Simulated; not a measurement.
How long does HSE06 take for MgAl32P32?

The system is a supercell of composition MgAl32P32. A run at the HSE06 level (65 atoms, 1×1×1 shifted k mesh) finished in 20 s, on one NVIDIA GB300 GPU and 8 threads of an Arm Neoverse V2. Every run below took under a minute.

Cell: 65 atoms, edges of 10.940 Å, angles of 90°, 20.14 Å³ per atom. Single points with forces, populations and analysis of states, run with an electronic-structure code. Settings: a 1×1×1 shifted k mesh; no spin polarisation; symmetry off. Hardware for each run: one NVIDIA GB300 GPU and 8 threads of an Arm Neoverse V2.

Method  Basis        Gap (eV)  Largest force (eV/Å)  Wall time
r²SCAN  PAW, 500 eV  0.72      0.161                 5.6 s
HSE06   PAW, 420 eV  0.95      0.127                 20 s

No ratio is drawn from the two times, since the runs differ in settings.

The HSE06 run was launched with:
    dft run in.yaml --threads 8 --pin off --max-ram 118750MiB --runs-dir r --events-out ev --progress --plain --backend cuda --devices 0,

Each time is the wall time of a single run on a shared host, where other jobs can slow it. Other jobs may have used the GPU too. The program was a development build of December 2026, and later builds may differ in speed. Gaps lie between the cell's highest filled and lowest empty level on the k mesh. Results belong to these settings; their convergence is not shown here.
